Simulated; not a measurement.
# Timings for GaSnSiH2F: HF and r²SCAN

GaSnSiH2F has 6 atoms, and is taken here as neutral and with spin multiplicity 1. A run at the r²SCAN-D4/def2-SVP level (100 basis functions) needed 1.6 s, on 1 thread of an Intel Xeon 6975P-C (Granite Rapids).

Neighbour distances include: Ga–Sn 2.62 Å, Sn–Si 2.43 Å, Ga–F 2.19 Å, Si–F 1.86 Å. Single points, run with an electronic-structure code. Each run used 1 thread of an Intel Xeon 6975P-C (Granite Rapids).
- r²SCAN-D4 (def2-SVP, 100 functions; no search from other starts; core potential): 1.6 s; energy −2529.29840 hartree, HOMO–LUMO gap 2.15 eV
- HF (STO-3G, 61 functions): 1.7 s; energy −8248.87915 hartree

No ratio is drawn from the two times, since the runs differ in settings.

The r²SCAN-D4/def2-SVP run was launched with `dft run input.yaml --threads 1 --pin off --max-ram 2610MiB --events-out events.jsonl --progress --plain --runs-dir runs`.

Times are wall-clock times, each measured once on a host shared with other jobs, which makes it rough. The times of the program are those of a development build of December 2026. Unless noted, its times include a search for a lower state from other starts. The results hold for the settings shown, and need not be converged.
